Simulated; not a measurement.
# SnH3O: results and run times by method

SnH3O (SMILES [O-][SnH3]) has 5 atoms, and is taken here with a charge of −1 and with spin multiplicity 1. A run at the CCSD(T)/def2-TZVPPD level (147 basis functions) finished in 31 s, on 2 threads of an Arm Neoverse V1. Every run below took under a minute.

Neighbour distances: Sn–O 1.88 Å, Sn–H 1.76 Å. Single points, computed with an electronic-structure code. Settings: def2-TZVPPD (147 functions); core potential. Hardware for each run: 2 threads of an Arm Neoverse V1.

| Method | Energy (hartree) | Correlation energy (hartree) | HOMO–LUMO gap (eV) | Wall time | Notes |
| --- | --- | --- | --- | --- | --- |
| PBE-D4 | −291.27420 | – | – | 1.4 s |  |
| r²SCAN-D4 | −291.39778 | – | – | 2.9 s |  |
| B3LYP-D4 | −291.44112 | – | – | 2.1 s |  |
| PBE0-D4 | −291.27510 | – | 5.02 | 1.9 s |  |
| ωB97M-V | −291.27162 | – | – | 6.5 s |  |
| CCSD(T) | −290.58755 | −0.63787 | – | 31 s | 5 frozen orbitals |

At the same numerical settings on the same kind of machine, r²SCAN-D4 took about 2.0 times as long as PBE-D4, ωB97M-V about 4.6 times and CCSD(T) about 22 times.

The CCSD(T) run was launched with `dft run in.yaml --threads 2 --pin off --events-out ev --progress --plain --max-ram 4352MiB`.

Each time is the wall time of a single run on a shared host, where other jobs can slow it. The program was a development build of December 2026, and later builds may differ in speed. Unless noted, its times include a search for a lower state from other starts. Results belong to these settings; their convergence is not shown here.
